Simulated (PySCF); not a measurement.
# How long does B3LYP take for CNdO3?

CNdO3 has 5 atoms, and is taken here as neutral and with spin multiplicity 1. A run at the B3LYP level (87 basis functions) took 3.5 s in PySCF, on 2 threads of an Arm Neoverse V2, building on an earlier run. Every run below took under ten seconds.

Neighbour distances: Nd–O 2.23 Å, Nd–C 2.70 Å, C–O 1.20 to 1.35 Å. Single points with forces, run with PySCF 2.14.0. Settings: Nd lcecp-0-SVP with ECP50, O def2-SVP, C def2-SVP (87 functions); density fitting; 4 f electrons in the core, outside the multiplicity; started from an earlier run. Hardware for each run: 2 threads of an Arm Neoverse V2.

| Method | Energy (hartree) | HOMO–LUMO gap (eV) | Dipole (D) | Wall time |
| --- | --- | --- | --- | --- |
| revPBE | −291.41068 | 1.48 | 12.18 | 4.0 s |
| B3LYP | −291.45252 | 2.98 | 13.06 | 3.5 s |

No ratio is drawn from the two times, because of a start from an earlier run.

The B3LYP run was launched with `OMP_NUM_THREADS=2 python run.py`.

Each time is the wall time of a single run on a shared host, where other jobs can slow it. The results hold for the settings shown, and need not be converged.
